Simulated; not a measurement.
# AlGeNH7: results and run times by method

AlGeNH7 has 10 atoms, and is taken here with a charge of +1 and with spin multiplicity 1. A run at the r²SCAN-D4/def2-SVP level (99 basis functions) took 1.9 s, on 2 threads of an Arm Neoverse V1.

Neighbour distances include: Al–Ge 2.56 Å, Ge–N 2.15 Å, Al–N 1.91 Å, Al–H 1.51 to 1.73 Å. No bond of normal length joins AlGeNH5, H and H, which come within 0.84 Å. Single points, computed with an electronic-structure code. Hardware for each run: 2 threads of an Arm Neoverse V1.

| Method | Basis | Energy (hartree) | Wall time | Notes |
| --- | --- | --- | --- | --- |
| r²SCAN-D4 | def2-SVP (99 functions) | −2377.67027 | 1.9 s | no search from other starts |
| HF | STO-3G (39 functions) | −2348.35350 | 0.18 s |  |

No ratio is drawn from the two times, since the runs differ in settings.

The r²SCAN-D4/def2-SVP run was launched with `dft run input.yaml --threads 2 --pin off --max-ram 4350MiB --events-out events.jsonl --progress --plain --runs-dir runs`.

Times are wall-clock times, each measured once on a shared host, where other jobs can slow it. The program was a development build of December 2026, and later builds may differ in speed. Unless noted, its times include a search for a lower state from other starts. Results belong to these settings; their convergence is not shown here.
